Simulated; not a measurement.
The cost of calculations on Ga16BN15H

The system is a supercell of composition Ga16BN15H with a charge of +1 per cell. A run at the HSE06 level (33 atoms, 1×1×1 shifted k mesh) finished in 2.2 min, on 8 threads of an Arm Neoverse V1, building on an earlier run. Every run below took under five minutes.

Cell: 33 atoms, edges of 6.437, 6.437 and 10.487 Å, angles of 90°, 90° and 120°, 11.40 Å³ per atom. Single points with forces, run with an electronic-structure code. Settings: a 1×1×1 shifted k mesh; spin-polarised; total moment held. Hardware for each run: 8 threads of an Arm Neoverse V1.

Method  Basis                         Gap (eV)  Largest force (eV/Å)  Net moment (μB)  Wall time  Notes
PBE     PAW (an earlier set), 550 eV  0.67      0.009                 2.00             10 s
r²SCAN  PAW (an earlier set), 500 eV  1.11      0.253                 2.00             14 s
HSE06   PAW (an earlier set), 420 eV  1.84      0.507                 2.00             2.2 min    started from an earlier run; also populations, field gradients and analysis of states

No ratio to PBE is drawn for r²SCAN or HSE06, since the runs differ in settings. At one k point in this cell, the results of HSE06 may be off.

The HSE06 run was launched with:
    dft run input.yaml --threads 8 --pin off --max-ram 19783MiB --backend cpu --events-out ev --progress --plain --runs-dir out

Each time is the wall time of a single run on a host shared with other jobs, which makes it rough. The program was a development build of December 2026, and later builds may differ in speed. With spin, its times can include a search for a lower state. Gaps lie between the cell's highest filled and lowest empty level on the k mesh. The 1×1×1 mesh is coarse, and a denser one would cost more. The results hold for the settings shown, and need not be converged.
